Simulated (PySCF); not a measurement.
# The cost of calculations on C4H7FO2S

C4H7FO2S (SMILES O=S1(=O)CCCC1F) has 15 atoms, and is taken here as neutral and with spin multiplicity 1. A TDDFT calculation at the PBE0/def2-SVPD level (232 basis functions) needed 39 s in PySCF, on 1 thread of an Arm Neoverse V2. Every run below took under a minute.

Neighbour distances include: S–O 1.43 to 1.44 Å, C–S 1.82 to 1.87 Å, C–F 1.36 Å, C–C 1.51 to 1.53 Å. NMR calculation, computed with PySCF 2.14.0 (with in-house routines). Settings: pcSseg-1 (178 functions); density fitting. BHandHLYP took 38 s on 1 thread of an Arm Neoverse N1. Result: mean C shielding 133.3 ppm, mean H shielding 29.22 ppm, HOMO–LUMO gap 10.84 eV.

Another geometry was used too. Neighbour distances include: S–O 1.43 to 1.44 Å, C–S 1.83 to 1.86 Å, C–F 1.36 Å, C–C 1.51 to 1.53 Å. TDDFT calculation with polarisability, run with PySCF 2.14.0 (with in-house routines). Settings: def2-SVPD (232 functions); density fitting. PBE0 (6 singlets and 2 triplets) took 39 s on 1 thread of an Arm Neoverse V2. Result: lowest singlet excitation 7.18 eV, HOMO–LUMO gap 8.44 eV.

Times are wall-clock times, each measured once on a host shared with other jobs, which makes it rough. The results hold for the settings shown, and need not be converged.
